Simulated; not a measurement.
# Timings for CHGaInP: r²SCAN, CCSD(T) and more

CHGaInP has 5 atoms, and is taken here as neutral and with spin multiplicity 1. A run at the CCSD(T)/def2-SVP level (95 basis functions) needed 17 s, on 1 thread of an AMD EPYC 7R43 (Zen 3).

Neighbour distances include: In–Ga 3.02 Å, In–C 2.56 Å, Ga–P 2.42 Å, Ga–C 2.28 Å. Single points, computed with an electronic-structure code. Settings: core potential. Hardware for each run: 1 thread of an AMD EPYC 7R43 (Zen 3).
- PBE0 (def2-TZVPD, 199 functions; also forces): 15 s; energy −2494.62999 hartree, HOMO–LUMO gap 2.86 eV, dipole 2.41 D
- MP2 (def2-TZVPP, 185 functions; 19 frozen orbitals): 19 s; energy −2492.43535 hartree, correlation energy −0.79500 hartree
- CCSD(T) (def2-SVP, 95 functions; 19 frozen orbitals): 17 s; energy −2491.79196 hartree, correlation energy −0.56695 hartree

No ratio to PBE0/def2-TZVPD is drawn for MP2/def2-TZVPP or CCSD(T)/def2-SVP, since the runs differ in settings.

Another geometry was used too. Neighbour distances include: In–Ga 3.07 Å, In–C 2.43 Å, Ga–P 2.39 Å, Ga–C 2.30 Å. Single point, computed with an electronic-structure code. Settings: def2-SVP (95 functions); no search from other starts; core potential. r²SCAN-D4 took 3.6 s on 1 thread of an AMD EPYC 7R43 (Zen 3). Result: energy −2494.66161 hartree, HOMO–LUMO gap 1.67 eV.

The CCSD(T)/def2-SVP run was launched with `dft run input.yaml --threads 1 --pin off --max-ram 2610MiB --events-out events.jsonl --progress --plain --runs-dir runs`.

Each time is the wall time of a single run on a shared host, where other jobs can slow it. The program was a development build of December 2026, and later builds may differ in speed. Unless noted, its times include a search for a lower state from other starts. Results belong to these settings; their convergence is not shown here.
